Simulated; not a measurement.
# The cost of calculations on W17S35Cl

The system is a supercell of composition W17S35Cl with a charge of −2 per cell. A run at the HSE06 level (53 atoms, 1×1×1 shifted k mesh) took 86 s, on one NVIDIA H100 GPU and 2 threads of an AMD EPYC 7R13 (Zen 3), building on an earlier run.

Cell: 53 atoms, edges of 9.381, 9.381 and 12.165 Å, angles of 90°, 90° and 120°, 17.49 Å³ per atom. Single points with forces, computed with an electronic-structure code. Settings: a 1×1×1 shifted k mesh; spin-polarised; total moment held. Each one ran with one NVIDIA H100 GPU and 2 threads of an AMD EPYC 7R13 (Zen 3).

| Method | Basis | Gap (eV) | Largest force (eV/Å) | Net moment (μB) | Wall time | Notes |
| --- | --- | --- | --- | --- | --- | --- |
| LDA | PAW (an earlier set), 420 eV | 0.15 | 0.450 | 1.00 | 5.7 s |  |
| PBE | PAW (an earlier set), 550 eV | 0.22 | 0.032 | 1.00 | 5.3 s |  |
| r²SCAN | PAW (an earlier set), 500 eV | 0.36 | 0.326 | 1.00 | 6.8 s |  |
| HSE06 | PAW (an earlier set), 420 eV | – | 0.554 | – | 86 s | started from an earlier run; also populations, field gradients and analysis of states |

No ratio to PBE is drawn for r²SCAN or HSE06, since the runs differ in settings. At one k point in this cell, the results of HSE06 may be off.

Times are wall-clock times, each measured once on a host shared with other jobs, which makes it rough. Other jobs may have used the GPU too. The times of the program are those of a development build of December 2026. With spin, its times can include a search for a lower state. Gaps lie between the cell's highest filled and lowest empty level on the k mesh. The 1×1×1 mesh is coarse, and a denser one would cost more. Results belong to these settings; their convergence is not shown here.
